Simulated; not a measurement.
# La2Au2Cd at 2 levels of theory: results, times and hardware

The system is a crystal of composition La2Au2Cd. A relaxation of cell and atoms at the r²SCAN level (10 atoms, 6×6×10 k mesh) needed 3.4 min, on 4 threads of an Arm Neoverse V2. Every run below took under five minutes.

Starting cell: 10 atoms, space group P4/mbm, edges of 8.155, 8.155 and 4.003 Å, angles of 90°, 26.62 Å³ per atom. Relaxations of cell and atoms, computed with an electronic-structure code. Settings: a 6×6×10 k mesh; no spin polarisation.
- PBE (plane waves to 420 eV with PAW): 4.7 min on 1 thread of an Intel Xeon 6975P-C (Granite Rapids); relaxed volume 27.08 Å³/atom, no gap
- r²SCAN (plane waves to 500 eV with PAW): 3.4 min on 4 threads of an Arm Neoverse V2; relaxed volume 26.65 Å³/atom, no gap

No cost ratio is given, since the runs differ in hardware and settings.

The r²SCAN run was launched with `dft run input.yaml --threads 4 --pin off --max-ram 10240MiB --backend cpu --events-out ev --progress --plain --runs-dir out`.

Each time is the wall time of a single run on a shared host, where other jobs can slow it. The times of the program are those of a development build of December 2026. The results hold for the settings shown, and need not be converged.
